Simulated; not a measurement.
How long does CCSD(T) take for C2H9ClSi3?

C2H9ClSi3 (SMILES C=C[SiH](Cl)[SiH2][SiH3]) has 15 atoms, and is taken here as neutral and with spin multiplicity 1. A run at the CCSD(T)/def2-SVP level (145 basis functions) took 55 s, on 2 threads of an Intel Xeon at 2.5 GHz (Skylake/Cascade Lake). Every run below took under a minute.

Neighbour distances include: Si–Cl 2.10 Å, Si–Si 2.36 Å, Si–C 1.87 Å, C–C 1.34 Å. Single points, run with an electronic-structure code. Each one ran with 2 threads of an Intel Xeon at 2.5 GHz (Skylake/Cascade Lake).

Method   Basis                       Energy (hartree)  Correlation energy (hartree)  Wall time  Notes
MP2      def2-TZVPP (356 functions)  −1408.26288       −0.88399                      44 s       22 frozen orbitals
CCSD(T)  def2-SVP (145 functions)    −1407.63600       −0.80961                      55 s       22 frozen orbitals

No ratio is drawn from the two times, since the runs differ in settings.

Another geometry was used too. Neighbour distances include: Si–Cl 2.05 Å, Si–Si 2.32 to 2.33 Å, Si–C 1.89 Å, C–C 1.32 Å. Single point, computed with an electronic-structure code. Settings: def2-SVP (145 functions); no search from other starts. r²SCAN-D4 took 6.3 s on 2 threads of an Intel Xeon at 2.5 GHz (Skylake/Cascade Lake). Result: energy −1409.68766 hartree, HOMO–LUMO gap 5.38 eV.

The CCSD(T)/def2-SVP run was launched with:
    dft run input.yaml --threads 2 --pin off --max-ram 5220MiB --events-out events.jsonl --progress --plain --runs-dir runs

Each time is the wall time of a single run on a shared host, where other jobs can slow it. The program was a development build of December 2026, and later builds may differ in speed. Unless noted, its times include a search for a lower state from other starts. Results belong to these settings; their convergence is not shown here.
